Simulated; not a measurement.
# Timings for ZrB107N108: PBE, HSE06 and more

The system is a supercell of composition ZrB107N108. A run at the HSE06 level (216 atoms, 1×1×1 shifted k mesh) finished in 3.2 min, on one NVIDIA GB300 GPU and 8 threads of an Arm Neoverse V2.

Cell: 216 atoms, edges of 10.817 Å, angles of 90°, 5.86 Å³ per atom. Single points with forces, populations and analysis of states, computed with an electronic-structure code. Settings: a 1×1×1 shifted k mesh; spin-polarised; symmetry off.
- PBE (plane waves to 420 eV with PAW): 11 s on one NVIDIA H100 GPU and 4 threads of an AMD EPYC 7R13 (Zen 3); gap 0.42 eV, largest force 0.120 eV/Å, net moment 1.00 μB
- r²SCAN (plane waves to 500 eV with PAW): 19 s on one NVIDIA H100 GPU and 4 threads of an AMD EPYC 7R13 (Zen 3); gap 0.74 eV, largest force 0.229 eV/Å, net moment 1.00 μB
- HSE06 (plane waves to 420 eV with PAW): 3.2 min on one NVIDIA GB300 GPU and 8 threads of an Arm Neoverse V2; gap 1.63 eV, largest force 0.250 eV/Å, net moment 1.00 μB

No ratio to PBE is drawn for r²SCAN or HSE06, since the runs differ in hardware or settings. From PBE to HSE06 the gap goes from 0.42 to 1.63 eV.

The HSE06 run was launched with `dft run in.yaml --threads 8 --pin off --max-ram 118750MiB --runs-dir r --events-out ev --progress --plain --backend cuda --devices 0,`.

Each time is the wall time of a single run on a host shared with other jobs, which makes it rough. Other jobs may have used the GPU too. The program was a development build of December 2026, and later builds may differ in speed. With spin, its times can include a search for a lower state. Gaps lie between the cell's highest filled and lowest empty level on the k mesh. The results hold for the settings shown, and need not be converged.
